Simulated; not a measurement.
C2H5AlSi: results and run times by method

C2H5AlSi has 9 atoms, and is taken here as neutral and with spin multiplicity 1. A run at the CCSD(T)/def2-TZVPP level (216 basis functions) took 73 s, on 2 threads of an Arm Neoverse V1. Every run below took under five minutes.

Neighbour distances include: Si–C 1.71 to 1.78 Å, Al–C 2.05 Å, C–C 1.40 Å, Si–H 1.47 Å. Single points, run with an electronic-structure code. Settings: def2-TZVPP (216 functions). Each run used 2 threads of an Arm Neoverse V1.

Method     Energy (hartree)  Correlation energy (hartree)  HOMO–LUMO gap (eV)  Wall time  Notes
PBE-D4     −610.61656        –                             –                   3.0 s
r²SCAN-D4  −610.90382        –                             –                   6.5 s
B3LYP-D4   −611.06746        –                             –                   3.8 s
PBE0-D4    −610.67166        –                             3.55                4.4 s
ωB97M-V    −610.92579        –                             –                   13 s
CCSD(T)    −609.94245        −0.57735                      –                   73 s       12 frozen orbitals

With matching settings and hardware, r²SCAN-D4 took about 2.2 times as long as PBE-D4, ωB97M-V about 4.3 times and CCSD(T) about 24 times.

The CCSD(T) run was launched with:
    dft run in.yaml --threads 2 --pin off --events-out ev --progress --plain --max-ram 4352MiB

Times are wall-clock times, each measured once on a shared host, where other jobs can slow it. The program was a development build of December 2026, and later builds may differ in speed. Unless noted, its times include a search for a lower state from other starts. The results hold for the settings shown, and need not be converged.
